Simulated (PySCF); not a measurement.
# What KT2 and PBE0 cost for Si3H8O3

Si3H8O3 (SMILES O[SiH2]O[SiH2]O[SiH3]) has 14 atoms, and is taken here as neutral and with spin multiplicity 1. A TDDFT calculation at the PBE0/def2-SVPD level (205 basis functions) finished in 18 s in PySCF, on 1 thread of an Intel Xeon 6975P-C (Granite Rapids).

Neighbour distances: Si–O 1.61 to 1.63 Å, Si–H 1.45 to 1.46 Å, O–H 0.95 Å. TDDFT calculations with polarisability, run with PySCF 2.14.0 (with in-house routines). Settings: def2-SVPD (205 functions); density fitting. Each run used 1 thread of an Intel Xeon 6975P-C (Granite Rapids).

| Method | Lowest singlet excitation (eV) | HOMO–LUMO gap (eV) | Wall time | Notes |
| --- | --- | --- | --- | --- |
| KT2 | 6.11 | 6.08 | 12 s | 1 singlet and 5 triplets; Tamm–Dancoff; continuum solvent, water |
| PBE0 | 7.10 | 8.32 | 18 s | 6 singlets and 2 triplets |

No cost ratio is given, since the runs differ in settings.

Each time is the wall time of a single run on a host shared with other jobs, which makes it rough. Results belong to these settings; their convergence is not shown here.
